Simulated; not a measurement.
How long does r²SCAN take for TiNi3Al4?

The system is a crystal of composition TiNi3Al4. A run at the r²SCAN level (8 atoms, 14×14×4 k mesh) finished in 4.2 min, on 1 thread of an Intel Xeon at 2.7 GHz. Every run below took under five minutes.

Cell: 8 atoms, space group P4/mmm, edges of 2.880, 2.880 and 12.668 Å, angles of 90°, 13.13 Å³ per atom. Single points with forces and stress, computed with an electronic-structure code. Settings: no spin polarisation. Hardware for each run: 1 thread of an Intel Xeon at 2.7 GHz.

Method  Basis        k mesh   Gap (eV)  Pressure (GPa)  Largest force (eV/Å)  Wall time  Notes
PBE     PAW, 420 eV  8×8×2    none      0.1             0.022                 9.2 s
r²SCAN  PAW, 500 eV  14×14×4  none      −4.0            0.152                 4.2 min    also bands on a path, DOS, Bader charges, populations and fields on a grid

No cost ratio is given, since the runs differ in settings.

The r²SCAN run was launched with:
    dft run input.yaml --threads 1 --pin off --max-ram 2560MiB --backend cpu --events-out ev --progress --plain --runs-dir out

Each time is the wall time of a single run on a host shared with other jobs, which makes it rough. The program was a development build of December 2026, and later builds may differ in speed. The results hold for the settings shown, and need not be converged.
